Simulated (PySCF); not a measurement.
C10H16: results and run times by method

C10H16 (SMILES C=CC(C)C(C)(C=C)C=C) has 26 atoms, and is taken here as neutral and with spin multiplicity 1. An NMR calculation at the WP04/6-31G* level (172 basis functions) took 34 s in PySCF, on 1 thread of an AMD EPYC 7B13 (Zen 3).

Neighbour distances: C–C 1.32 to 1.56 Å, C–H 1.08 to 1.10 Å. NMR calculations, run with PySCF 2.14.0 (with in-house routines). Settings: density fitting. Each run used 1 thread of an AMD EPYC 7B13 (Zen 3).

Method  Basis                     Mean C shielding (ppm)  Mean H shielding (ppm)  HOMO–LUMO gap (eV)  Wall time  Notes
revPBE  def2-SVP (220 functions)  102.2                   28.18                   5.34                74 s
WP04    6-31G* (172 functions)    99.9                    29.16                   6.50                34 s       also field gradients

No ratio is drawn from the two times, since the runs differ in settings.

Each time is the wall time of a single run on a shared host, where other jobs can slow it. The results hold for the settings shown, and need not be converged.
